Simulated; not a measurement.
# The cost of calculations on Zn3SnO3

The system is a crystal of composition Zn3SnO3. A run at the r²SCAN level (7 atoms, 12×12×4 k mesh) took 1.7 min, on 1 thread of an Intel Xeon at 2.5 GHz (Skylake/Cascade Lake). Every run below took under five minutes.

Cell: 7 atoms, space group P-6m2, edges of 3.370, 3.370 and 11.072 Å, angles of 90°, 90° and 120°, 15.56 Å³ per atom. Single points with forces and stress, run with an electronic-structure code. Settings: no spin polarisation. Each one ran with 1 thread of an Intel Xeon at 2.5 GHz (Skylake/Cascade Lake).

| Method | Basis | k mesh | Gap (eV) | Pressure (GPa) | Largest force (eV/Å) | Wall time |
| --- | --- | --- | --- | --- | --- | --- |
| PBE | PAW, 420 eV | 6×6×2 | none | −0.1 | 0.003 | 10 s |
| r²SCAN | PAW, 500 eV | 12×12×4 | none | −4.1 | 0.180 | 1.7 min |

No cost ratio is given, since the runs differ in settings.

The r²SCAN run was launched with `dft run input.yaml --threads 1 --pin off --max-ram 2560MiB --backend cpu --events-out ev --progress --plain --runs-dir out`.

Each time is the wall time of a single run on a shared host, where other jobs can slow it. The times of the program are those of a development build of December 2026. The results hold for the settings shown, and need not be converged.
